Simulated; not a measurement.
# C3H4BF3O at 2 levels of theory: results, times and hardware

C3H4BF3O (SMILES BC1(C(F)(F)F)CO1) has 12 atoms, and is taken here as neutral and with spin multiplicity 3, which need not be its ground state. A run at the PBE0/def2-SVPD level (204 basis functions) took 57 s, on 2 threads of an Intel Xeon at 2.5 GHz (Skylake/Cascade Lake). Every run below took under a minute.

Neighbour distances include: C–F 1.33 to 1.34 Å, C–O 1.39 to 1.42 Å, C–C 1.49 to 1.51 Å, B–C 1.55 Å. Single point, run with an electronic-structure code. Settings: def2-SVPD (204 functions); unrestricted. PBE0 took 57 s on 2 threads of an Intel Xeon at 2.5 GHz (Skylake/Cascade Lake). Result: energy −515.20329 hartree.

Another geometry was used too. Neighbour distances include: C–F 1.34 to 1.35 Å, C–O 1.38 to 1.41 Å, C–C 1.49 to 1.52 Å, B–C 1.56 Å. Single point, run with an electronic-structure code. Settings: def2-SVP (132 functions); unrestricted; no search from other starts. r²SCAN-D4 took 19 s on 2 threads of an Intel Xeon at 2.5 GHz (Skylake/Cascade Lake). Result: energy −515.46802 hartree.

The PBE0/def2-SVPD run was launched with `dft run input.yaml --threads 2 --pin off --max-ram 5220MiB --events-out events.jsonl --progress --plain --runs-dir runs`.

Each time is the wall time of a single run on a host shared with other jobs, which makes it rough. The times of the program are those of a development build of December 2026. Unless noted, its times include a search for a lower state from other starts. Results belong to these settings; their convergence is not shown here.
